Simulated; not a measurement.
# What PBE and RPA@PBE cost for Zn6S5Cl2

Zn6S5Cl2 has 13 atoms, and is taken here as neutral and with spin multiplicity 1. A run at the RPA@PBE/def2-TZVP level (547 basis functions) needed 13 s, on one NVIDIA H100 GPU and 2 threads of an AMD EPYC 7R13 (Zen 3), building on an earlier run. Every run below took under a minute.

Neighbour distances: Zn–Zn 2.87 to 2.96 Å, Zn–Cl 2.13 Å, Zn–S 2.14 to 2.63 Å. Single points, run with an electronic-structure code.

| Method | Basis | Energy (hartree) | Correlation energy (hartree) | HOMO–LUMO gap (eV) | Dipole (D) | Wall time | Hardware | Notes |
| --- | --- | --- | --- | --- | --- | --- | --- | --- |
| PBE-D4 | def2-TZVP (547 functions) | −13585.59540 | – | 2.82 | 5.21 | 11 s | 1 × NVIDIA H100 + 2 threads, AMD EPYC 7R13 (Zen 3) | no search from other starts; density fitting; started from an earlier run; also forces |
| r²SCAN-D4 | def2-TZVP (547 functions) | −13588.14085 | – | 3.13 | – | 9.5 s | 1 × NVIDIA H100 + 2 threads, AMD EPYC 7R13 (Zen 3) | no search from other starts; density fitting; started from an earlier run |
| HF | 6-31G (253 functions) | −13571.87008 | – | 9.27 | – | 25 s | 2 threads, AMD EPYC 7R13 (Zen 3) | no search from other starts |
| B3LYP-D4 | 6-31G (253 functions) | −13586.48434 | – | 4.01 | – | 37 s | 2 threads, AMD EPYC 7R13 (Zen 3) | no search from other starts |
| HSE06 | def2-SVPD (393 functions) | −13583.41503 | – | – | 5.74 | 26 s | 1 × NVIDIA H100 + 2 threads, AMD EPYC 7R13 (Zen 3) | also forces |
| PBE0-D4 | def2-TZVP (547 functions) | −13585.93710 | – | 4.51 | – | 8.5 s | 1 × NVIDIA H100 + 2 threads, AMD EPYC 7R13 (Zen 3) | no search from other starts; density fitting; started from an earlier run |
| PBE0-DH | 6-31G* (330 functions) | −13582.96577 | – | – | – | 16 s | 1 × NVIDIA H100 + 2 threads, AMD EPYC 7R13 (Zen 3) | 65 frozen orbitals; no search from other starts; also forces |
| MP2 | def2-TZVP (547 functions) | −13577.82968 | −3.74293 | – | – | 7.0 s | 1 × NVIDIA H100 + 2 threads, AMD EPYC 7R13 (Zen 3) | 89 frozen orbitals; no search from other starts; started from an earlier run |
| RPA@PBE | def2-TZVP (547 functions) | −13578.86627 | −5.12056 | – | – | 13 s | 1 × NVIDIA H100 + 2 threads, AMD EPYC 7R13 (Zen 3) | 89 frozen orbitals; no search from other starts; started from an earlier run |

At the same numerical settings on the same kind of machine, B3LYP-D4/6-31G took about 1.5 times as long as HF/6-31G. No ratio to HF/6-31G is drawn for the other higher levels, since the runs differ in hardware and settings.

The RPA@PBE/def2-TZVP run was launched with `dft run in.yaml --threads 2 --pin off --events-out ev --progress --plain --max-ram 32768MiB --backend cuda --devices 0, --max-vram 18GiB`.

Each time is the wall time of a single run on a shared host, where other jobs can slow it. Other jobs may have used the GPU too. The program was a development build of December 2026, and later builds may differ in speed. Unless noted, its times include a search for a lower state from other starts. The results hold for the settings shown, and need not be converged.
